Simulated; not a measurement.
# C4H5Li at 4 levels of theory: results, times and hardware

C4H5Li (SMILES [Li][C]#CCC) has 10 atoms, and is taken here as neutral and with spin multiplicity 1. A run at the CCSD(T)/def2-SVP level (90 basis functions) took 5.4 s, on 2 threads of an Arm Neoverse V1.

Neighbour distances: C–C 1.23 to 1.53 Å, Li–C 1.88 Å, C–H 1.10 Å. Single points, run with an electronic-structure code. Each run used 2 threads of an Arm Neoverse V1.
- PBE0 (def2-TZVPD, 210 functions; also forces): 6.9 s; energy −162.73221 hartree, HOMO–LUMO gap 4.77 eV, dipole 5.54 D
- MP2 (def2-TZVPP, 213 functions; 4 frozen orbitals): 4.5 s; energy −162.52326 hartree, correlation energy −0.69051 hartree
- CCSD(T) (def2-SVP, 90 functions; 4 frozen orbitals): 5.4 s; energy −162.25810 hartree, correlation energy −0.60305 hartree

No ratio to PBE0/def2-TZVPD is drawn for MP2/def2-TZVPP or CCSD(T)/def2-SVP, since the runs differ in settings.

Another geometry was used too. Neighbour distances: C–C 1.21 to 1.53 Å, Li–C 1.84 Å, C–H 1.09 to 1.10 Å. Single point, computed with an electronic-structure code. Settings: def2-SVP (90 functions); no search from other starts. r²SCAN-D4 took 1.8 s on 2 threads of an Arm Neoverse V1. Result: energy −162.66312 hartree.

The CCSD(T)/def2-SVP run was launched with `dft run input.yaml --threads 2 --pin off --max-ram 4350MiB --events-out events.jsonl --progress --plain --runs-dir runs`.

Times are wall-clock times, each measured once on a host shared with other jobs, which makes it rough. The times of the program are those of a development build of December 2026. Unless noted, its times include a search for a lower state from other starts. The results hold for the settings shown, and need not be converged.
